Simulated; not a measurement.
# Timings for K3: PBE, CCSD(T) and more

K3 has 3 atoms, and is taken here with a charge of +1 and with spin multiplicity 3, which need not be its ground state. A run at the CCSD(T)/def2-TZVPP level (99 basis functions) needed 2.3 s, on 4 threads of an Intel Xeon 6975P-C (Granite Rapids), building on an earlier run. Every run below took under ten seconds.

Neighbour distances: K–K 4.79 Å. Single points, run with an electronic-structure code. Settings: unrestricted; no search from other starts. Each run used 4 threads of an Intel Xeon 6975P-C (Granite Rapids).

| Method | Basis | Energy (hartree) | Correlation energy (hartree) | Wall time | Notes |
| --- | --- | --- | --- | --- | --- |
| PBE | def2-TZVP (99 functions) | −1798.95998 | – | 0.90 s | started from an earlier run |
| revPBE | def2-TZVP (99 functions) | −1799.31369 | – | 0.90 s | started from an earlier run |
| r²SCAN | def2-TZVP (99 functions) | −1799.50408 | – | 2.1 s | started from an earlier run |
| HF | STO-3G (39 functions) | −1779.20433 | – | 0.10 s |  |
| B3LYP | def2-TZVP (99 functions) | −1799.65678 | – | 1.2 s | started from an earlier run |
| CAM-B3LYP | def2-TZVP (99 functions) | −1799.67648 | – | 1.4 s | started from an earlier run |
| LC-ωPBE | def2-TZVP (99 functions) | −1799.18009 | – | 1.1 s | started from an earlier run |
| MP2 | def2-TZVP (99 functions) | −1797.82685 | −0.46873 | 0.40 s | 15 frozen orbitals; started from an earlier run |
| RPA@PBE | def2-TZVP (99 functions) | −1798.08713 | −0.74266 | 1.1 s | 15 frozen orbitals; started from an earlier run |
| CCSD(T) | def2-TZVPP (99 functions) | −1797.86783 | −0.50970 | 2.3 s | 15 frozen orbitals; started from an earlier run |

No ratio to PBE/def2-TZVP is drawn for the higher levels, because of different settings or a start from an earlier run.

The CCSD(T)/def2-TZVPP run was launched with `dft run in.yaml --threads 4 --pin off --events-out ev --progress --plain --max-ram 3916MiB`.

Times are wall-clock times, each measured once on a shared host, where other jobs can slow it. The program was a development build of December 2026, and later builds may differ in speed. Results belong to these settings; their convergence is not shown here.
